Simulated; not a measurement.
# What PBE and HSE06 cost for Cd16Te16O

The system is a supercell of composition Cd16Te16O with a charge of −2 per cell. A run at the HSE06 level (33 atoms, 1×1×1 shifted k mesh) took 18 s, on one NVIDIA H100 GPU and 2 threads of an AMD EPYC 7R13 (Zen 3). Every run below took under a minute.

Cell: 33 atoms, edges of 11.356 Å, angles of 109.5°, 34.16 Å³ per atom. Single points with forces, run with an electronic-structure code. Settings: no spin polarisation. Each run used one NVIDIA H100 GPU and 2 threads of an AMD EPYC 7R13 (Zen 3).
- LDA (plane waves to 420 eV with PAW (an earlier set); 1×1×1 shifted mesh): 4.7 s; gap 1.95 eV, largest force 0.309 eV/Å
- PBE (plane waves to 420 eV with PAW (an earlier set); 2×2×2 shifted mesh): 6.0 s; gap 2.06 eV, largest force 0.018 eV/Å
- r²SCAN (plane waves to 500 eV with PAW (an earlier set); 1×1×1 shifted mesh): 5.2 s; gap 2.49 eV, largest force 0.208 eV/Å
- HSE06 (plane waves to 420 eV with PAW (an earlier set); 1×1×1 shifted mesh): 18 s; gap 2.99 eV, largest force 0.252 eV/Å

No ratio to PBE is drawn for r²SCAN or HSE06, since the runs differ in settings. The gap is 1.04 eV wider with HSE06 than with LDA. At one k point in this cell, the results of HSE06 may be off.

Times are wall-clock times, each measured once on a shared host, where other jobs can slow it. Other jobs may have used the GPU too. The times of the program are those of a development build of December 2026. Gaps lie between the cell's highest filled and lowest empty level on the k mesh. Results belong to these settings; their convergence is not shown here.
